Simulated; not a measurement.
# Pt2Sn: results and run times by method

Pt2Sn has 3 atoms, and is taken here as neutral and with spin multiplicity 3, which need not be its ground state. A run at the PBE0-D4/def2-TZVP level (130 basis functions) took 6.0 s, on 4 threads of an Arm Neoverse V2. Every run below took under ten seconds.

Neighbour distances: Pt–Pt 2.39 Å, Pt–Sn 2.57 Å. Single points, run with an electronic-structure code. Settings: def2-TZVP (130 functions); unrestricted; no search from other starts; core potential. Each one ran with 4 threads of an Arm Neoverse V2.

| Method | Energy (hartree) | Wall time | Notes |
| --- | --- | --- | --- |
| PBE-D4 | −453.15612 | 2.8 s | started from an earlier run |
| r²SCAN-D4 | −453.23661 | 6.5 s | started from an earlier run |
| PBE0-D4 | −453.02866 | 6.0 s |  |

No ratio to PBE-D4 is drawn for r²SCAN-D4 or PBE0-D4, because of different settings or a start from an earlier run.

The PBE0-D4 run was launched with `dft run in.yaml --threads 4 --pin off --events-out ev --progress --plain --max-ram 3916MiB`.

Times are wall-clock times, each measured once on a host shared with other jobs, which makes it rough. The times of the program are those of a development build of December 2026. The results hold for the settings shown, and need not be converged.
